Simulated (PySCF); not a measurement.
How long does PBE0 take for C5H9Br?

C5H9Br (SMILES C=CC(Br)CC) has 15 atoms, and is taken here as neutral and with spin multiplicity 1. A TDDFT calculation at the PBE0/def2-SVPD level (213 basis functions) needed 58 s in PySCF, on 1 thread of an Arm Neoverse N1. Every run below took under a minute.

Neighbour distances: C–Br 1.99 Å, C–C 1.32 to 1.52 Å, C–H 1.08 to 1.09 Å. TDDFT calculations with polarisability, run with PySCF 2.14.0 (with in-house routines). Settings: density fitting. Each run used 1 thread of an Arm Neoverse N1.

Method  Basis                      Lowest singlet excitation (eV)  HOMO–LUMO gap (eV)  Wall time  Notes
OLYP    pcSseg-1 (171 functions)   4.97                            4.68                49 s       6 singlets and 5 triplets
PBE0    def2-SVPD (213 functions)  5.50                            6.75                58 s       6 singlets and 2 triplets

No ratio is drawn from the two times, since the runs differ in settings.

Each time is the wall time of a single run on a host shared with other jobs, which makes it rough. Results belong to these settings; their convergence is not shown here.
